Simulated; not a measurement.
The cost of calculations on CH4BO

CH4BO has 7 atoms, and is taken here with a charge of +1 and with spin multiplicity 1. A run at the CCSD(T)/def2-TZVPP level (149 basis functions) finished in 16 s, on 2 threads of an Arm Neoverse V1.

Neighbour distances include: C–O 1.58 Å, B–O 1.42 Å, B–C 1.51 Å, O–H 0.98 Å. Single points, computed with an electronic-structure code. Settings: def2-TZVPP (149 functions). Each one ran with 2 threads of an Arm Neoverse V1.

Method     Energy (hartree)  Correlation energy (hartree)  HOMO–LUMO gap (eV)  Wall time  Notes
PBE-D4     −140.12315        –                             –                   1.3 s
r²SCAN-D4  −140.22002        –                             –                   2.4 s
B3LYP-D4   −140.31264        –                             –                   2.3 s
PBE0-D4    −140.13522        –                             8.78                1.8 s
ωB97M-V    −140.24292        –                             –                   5.5 s
CCSD(T)    −140.01438        −0.52317                      –                   16 s       3 frozen orbitals

On like hardware and at like settings, r²SCAN-D4 took about 1.9 times as long as PBE-D4, ωB97M-V about 4.4 times and CCSD(T) about 12 times. No ratio to PBE-D4 is drawn for B3LYP-D4, because of possibly different loads on the hosts.

The CCSD(T) run was launched with:
    dft run in.yaml --threads 2 --pin off --events-out ev --progress --plain --max-ram 4352MiB

Each time is the wall time of a single run on a shared host, where other jobs can slow it. The times of the program are those of a development build of December 2026. Unless noted, its times include a search for a lower state from other starts. Results belong to these settings; their convergence is not shown here.
